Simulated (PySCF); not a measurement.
# What CAM-B3LYP and PBE0 cost for C7H13B

C7H13B (SMILES BCC1CCC(=C)C1) has 21 atoms, and is taken here as neutral and with spin multiplicity 1. An NMR calculation at the PBE0/pcSseg-1 level (201 basis functions) took 29 s in PySCF, on 1 thread of an Intel Xeon 6975P-C (Granite Rapids). Every run below took under a minute.

Neighbour distances: C–C 1.33 to 1.53 Å, B–C 1.55 Å, C–H 1.09 to 1.12 Å, B–H 1.21 Å. NMR calculations, run with PySCF 2.14.0 (with in-house routines). Settings: pcSseg-1 (201 functions); density fitting. Each run used 1 thread of an Intel Xeon 6975P-C (Granite Rapids).
- CAM-B3LYP: 29 s; mean C shielding 112.9 ppm, mean H shielding 28.08 ppm, HOMO–LUMO gap 8.08 eV
- PBE0 (also field gradients and fields on a grid): 29 s; mean C shielding 115.6 ppm, mean H shielding 27.95 ppm, HOMO–LUMO gap 5.65 eV

No ratio is drawn from the two times, since the runs differ in settings.

Each time is the wall time of a single run on a host shared with other jobs, which makes it rough. Results belong to these settings; their convergence is not shown here.
